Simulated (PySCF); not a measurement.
# How long does PBE0 take for C6H8O2?

C6H8O2 (SMILES CCC#CC(=O)OC) has 16 atoms, and is taken here as neutral and with spin multiplicity 1. A run at the PBE0/def2-TZVP level (296 basis functions) needed 56 s in PySCF, on 1 thread of an Intel Xeon at 2.5 GHz. Every run below took under five minutes.

Neighbour distances: C–O 1.20 to 1.42 Å, C–C 1.21 to 1.53 Å, C–H 1.10 Å. NMR calculation, computed with PySCF 2.14.0 (with in-house routines). Settings: pcSseg-1 (176 functions); density fitting; continuum solvent, chloroform. ωB97X-D took 63 s on 1 thread of an Intel Xeon at 2.5 GHz. Result: mean C shielding 114.9 ppm, mean H shielding 28.91 ppm, HOMO–LUMO gap 10.55 eV.

The geometry is the same as above. Single point, run with PySCF 2.14.0 (with in-house routines). Settings: def2-TZVP (296 functions); density fitting; continuum solvent, chloroform. PBE0 took 56 s on 1 thread of an Intel Xeon at 2.5 GHz. Result: energy −383.55411 hartree, HOMO–LUMO gap 6.83 eV, dipole 3.15 D.

Times are wall-clock times, each measured once on a shared host, where other jobs can slow it. Results belong to these settings; their convergence is not shown here.
